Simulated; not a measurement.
# The cost of calculations on CH4Cl2GeO

CH4Cl2GeO (SMILES C[O][GeH]([Cl])[Cl]) has 9 atoms, and is taken here as neutral and with spin multiplicity 1. A run at the CCSD(T)/def2-TZVPP level (250 basis functions) needed 5.2 min, on 4 threads of an Arm Neoverse V1.

Neighbour distances include: Ge–Cl 2.12 to 2.14 Å, Ge–O 1.75 Å, C–O 1.42 Å, Ge–H 1.53 Å. Single points, computed with an electronic-structure code. Each one ran with 4 threads of an Arm Neoverse V1.

| Method | Basis | Energy (hartree) | Correlation energy (hartree) | HOMO–LUMO gap (eV) | Dipole (D) | Wall time | Notes |
| --- | --- | --- | --- | --- | --- | --- | --- |
| BLYP-D4 | def2-TZVPP (250 functions) | −3113.34527 | – | 5.26 | – | 3.7 s |  |
| revPBE-D4 | def2-TZVPP (250 functions) | −3112.96837 | – | 5.36 | – | 3.8 s |  |
| B97M-V | def2-TZVPP (250 functions) | −3112.67109 | – | 6.12 | – | 16 s |  |
| r²SCAN-D4 | def2-TZVPP (250 functions) | −3113.19010 | – | 5.97 | 2.30 | 8.0 s | also forces |
| BHLYP-D4 | def2-TZVPP (250 functions) | −3113.24644 | – | 10.53 | – | 7.5 s |  |
| HSE06-D4 | def2-TZVPP (250 functions) | −3112.60993 | – | 7.16 | – | 7.5 s |  |
| PBE0-D4 | def2-TZVPP (250 functions) | −3112.63076 | – | 7.94 | – | 7.5 s |  |
| B2PLYP | def2-TZVPP (250 functions) | −3112.60465 | – | – | – | 9.5 s | 21 frozen orbitals |
| MP2 | def2-QZVPP (463 functions) | −3111.05122 | −1.36916 | – | – | 43 s | 21 frozen orbitals |
| RPA@PBE | def2-TZVPP (250 functions) | −3111.18564 | −1.65519 | – | – | 8.5 s | 21 frozen orbitals |
| CCSD(T) | def2-TZVPP (250 functions) | −3110.73210 | −1.12316 | – | – | 5.2 min | 21 frozen orbitals |

At the same numerical settings on the same kind of machine, B2PLYP/def2-TZVPP took about 0.61 times as long as B97M-V/def2-TZVPP, RPA@PBE/def2-TZVPP about 0.55 times and CCSD(T)/def2-TZVPP about 20 times. A ratio under one can come from fewer iterations or a quieter host. No ratio to B97M-V/def2-TZVPP is drawn for BHLYP-D4/def2-TZVPP, PBE0-D4/def2-TZVPP or MP2/def2-QZVPP, because of different settings or possibly different loads on the hosts.

The CCSD(T)/def2-TZVPP run was launched with `dft run in.yaml --threads 4 --pin off --events-out ev --progress --plain --max-ram 10444MiB`.

Times are wall-clock times, each measured once on a host shared with other jobs, which makes it rough. The program was a development build of December 2026, and later builds may differ in speed. Unless noted, its times include a search for a lower state from other starts. The results hold for the settings shown, and need not be converged.
